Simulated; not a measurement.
# What PBE and PBE0 cost for Au2Br

Au2Br has 3 atoms, and is taken here with a charge of +1 and with spin multiplicity 1. A run at the PBE0-D4/def2-TZVP level (128 basis functions) finished in 2.4 s, on 4 threads of an Arm Neoverse V2. Every run below took under ten seconds.

Neighbour distances: Au–Au 2.55 Å, Au–Br 2.38 Å. Single points, computed with an electronic-structure code. Settings: def2-TZVP (128 functions); core potential. Each one ran with 4 threads of an Arm Neoverse V2.

| Method | Energy (hartree) | HOMO–LUMO gap (eV) | Wall time | Notes |
| --- | --- | --- | --- | --- |
| PBE-D4 | −2845.02164 | – | 1.1 s | no search from other starts; started from an earlier run |
| r²SCAN-D4 | −2845.41441 | 0.04 | 3.2 s | no search from other starts; started from an earlier run |
| PBE0-D4 | −2845.00125 | 1.59 | 2.4 s |  |

No ratio to PBE-D4 is drawn for r²SCAN-D4 or PBE0-D4, because of different settings or a start from an earlier run.

The PBE0-D4 run was launched with `dft run in.yaml --threads 4 --pin off --events-out ev --progress --plain --max-ram 3916MiB`.

Each time is the wall time of a single run on a shared host, where other jobs can slow it. The times of the program are those of a development build of December 2026. Unless noted, its times include a search for a lower state from other starts. Results belong to these settings; their convergence is not shown here.
